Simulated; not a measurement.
# C4H7BF2Se at 2 levels of theory: results, times and hardware

C4H7BF2Se (SMILES C=CC([SeH])CB(F)F) has 15 atoms, and is taken here as neutral and with spin multiplicity 1. A run at the r²SCAN-D4/def2-SVP level (165 basis functions) took 2.6 s, on 4 threads of an Arm Neoverse V2. Every run below took under ten seconds.

Neighbour distances include: C–Se 2.01 Å, B–F 1.32 Å, C–C 1.32 to 1.53 Å, B–C 1.58 Å. Single points, run with an electronic-structure code. Each one ran with 4 threads of an Arm Neoverse V2.
- r²SCAN-D4 (def2-SVP, 165 functions; no search from other starts): 2.6 s; energy −2782.05243 hartree
- HF (STO-3G, 60 functions): 0.28 s; energy −2747.79143 hartree

No ratio is drawn from the two times, since the runs differ in settings.

The r²SCAN-D4/def2-SVP run was launched with `dft run input.yaml --threads 4 --pin off --max-ram 7830MiB --events-out events.jsonl --progress --plain --runs-dir runs`.

Times are wall-clock times, each measured once on a shared host, where other jobs can slow it. The times of the program are those of a development build of December 2026. Unless noted, its times include a search for a lower state from other starts. Results belong to these settings; their convergence is not shown here.
